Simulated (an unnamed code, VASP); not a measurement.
# Si2 at 3 levels of theory: results, times and hardware

The system is a slab of composition Si2. A run at the HSE06-D3(BJ) level (2 atoms, 6×6×1 k mesh) finished in 6.5 min in VASP, with 1 MPI rank on an AMD EPYC (Zen 5).

Cell: 2 atoms, edges of 3.847, 3.847 and 28.000 Å, angles of 90°, 90° and 120°. Single points with forces and stress, run with VASP 6.6.1. Settings: no spin polarisation.

| Method | Basis | k mesh | Gap (eV) | Largest force (eV/Å) | Wall time | Hardware | Notes |
| --- | --- | --- | --- | --- | --- | --- | --- |
| PBE | PAW (Si), 400 eV | 15×15×1 | none | 0.004 | 2.2 min | 1 MPI rank, Intel Xeon |  |
| r²SCAN | PAW (Si), 440 eV | 15×15×1 | none | 0.176 | 7.4 min | 1 MPI rank, Intel Xeon | also fields on a grid |
| HSE06-D3(BJ) | PAW (Si), 400 eV | 6×6×1 | none | 0.155 | 6.5 min | 1 MPI rank, AMD EPYC (Zen 5) | also fields on a grid |

No ratio to PBE is drawn for r²SCAN or HSE06-D3(BJ), since the runs differ in hardware or settings. The times of r²SCAN and HSE06-D3(BJ) include a first step with PBE, which took 1.9 min and 25 s.

The starting cell is the same as above. Relaxations of the atoms and part of the cell, run with the unnamed code. Further output: fields on a grid. Settings: a 15×15×1 k mesh; no spin polarisation. Each run used 1 thread of an Intel Xeon at 2.7 GHz.

| Method | Basis | Gap (eV) |
| --- | --- | --- |
| PBE | PAW, 420 eV | none |
| r²SCAN | PAW, 500 eV | none |

Each step of the HSE06-D3(BJ) run was launched with `mpirun -np 1 vasp_std > vasp.out`.

Times are wall-clock times, each measured once on a shared host, where other jobs can slow it. The unnamed code was a development build of December 2026. Results belong to these settings; their convergence is not shown here.
